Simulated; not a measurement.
# CH2BBrF: results and run times by method

CH2BBrF (SMILES F[CH+]BBr) has 6 atoms, and is taken here with a charge of +1 and with spin multiplicity 1. A run at the r²SCAN-D4/def2-SVP level (84 basis functions) took 4.5 s, on 1 thread of an AMD EPYC (Zen 3). Every run below took under ten seconds.

Neighbour distances include: B–Br 1.79 Å, C–F 1.27 Å, B–C 1.52 Å, C–H 1.10 Å. Single points, run with an electronic-structure code. Each run used 1 thread of an AMD EPYC (Zen 3).

| Method | Basis | Energy (hartree) | HOMO–LUMO gap (eV) | Wall time | Notes |
| --- | --- | --- | --- | --- | --- |
| r²SCAN-D4 | def2-SVP (84 functions) | −2737.26683 | 2.39 | 4.5 s | no search from other starts |
| HF | STO-3G (35 functions) | −2705.38136 | – | 0.65 s |  |

No ratio is drawn from the two times, since the runs differ in settings.

The r²SCAN-D4/def2-SVP run was launched with `dft run input.yaml --threads 1 --pin off --max-ram 2610MiB --events-out events.jsonl --progress --plain --runs-dir runs`.

Times are wall-clock times, each measured once on a host shared with other jobs, which makes it rough. The program was a development build of December 2026, and later builds may differ in speed. Unless noted, its times include a search for a lower state from other starts. Results belong to these settings; their convergence is not shown here.
